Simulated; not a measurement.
# CHAlSi at 10 levels of theory: results, times and hardware

CHAlSi has 4 atoms, and is taken here as neutral and with spin multiplicity 1. A run at the MRCISD+Q(8,8)/cc-pVDZ level (55 basis functions) took 69 s, on 1 thread of an AMD EPYC. Every run below took under five minutes.

Neighbour distances: Al–Si 2.19 Å, Al–C 1.90 Å, Si–H 1.48 Å. Single points, computed with an electronic-structure code. Settings: cc-pVDZ (55 functions). Each one ran with 1 thread of an AMD EPYC.

| Method | Energy (hartree) | Correlation energy (hartree) | Dipole (D) | Wall time | Notes |
| --- | --- | --- | --- | --- | --- |
| PBE | −570.01500 | – | – | 45 s | unrestricted |
| r²SCAN | −570.27225 | – | 4.04 | 92 s | unrestricted; also forces |
| HF | −569.06291 | – | – | 24 s | unrestricted |
| B3LYP | −570.38008 | – | – | 39 s | unrestricted |
| PBE0 | −570.06006 | – | 4.26 | 50 s | unrestricted; also forces |
| r²SCAN0 | −570.25523 | – | – | 98 s | unrestricted |
| B2PLYP | −570.05014 | – | – | 70 s | 11 frozen orbitals; unrestricted |
| MP2 | −569.21663 | −0.26377 | – | 24 s | no frozen orbitals |
| RPA@PBE | −569.45536 | −0.44954 | – | 57 s | 11 frozen orbitals; unrestricted |
| MRCISD+Q(8,8) | −569.32608 | – | – | 69 s | frozen core |

No ratio to PBE is drawn for the higher levels, because of different settings or searches for a lower state. ⟨S²⟩ of the unrestricted determinant reaches 2.50, against 0.00 for a pure spin state. A busy host probably lengthened several of these runs.

The MRCISD+Q(8,8) run was launched with `dft run in.yaml --threads 1 --pin off --events-out ev --progress --plain --max-ram 2393MiB`.

Times are wall-clock times, each measured once on a host shared with other jobs, which makes it rough. The times of the program are those of a development build of December 2026. Unless noted, its times include a search for a lower state from other starts. Results belong to these settings; their convergence is not shown here.
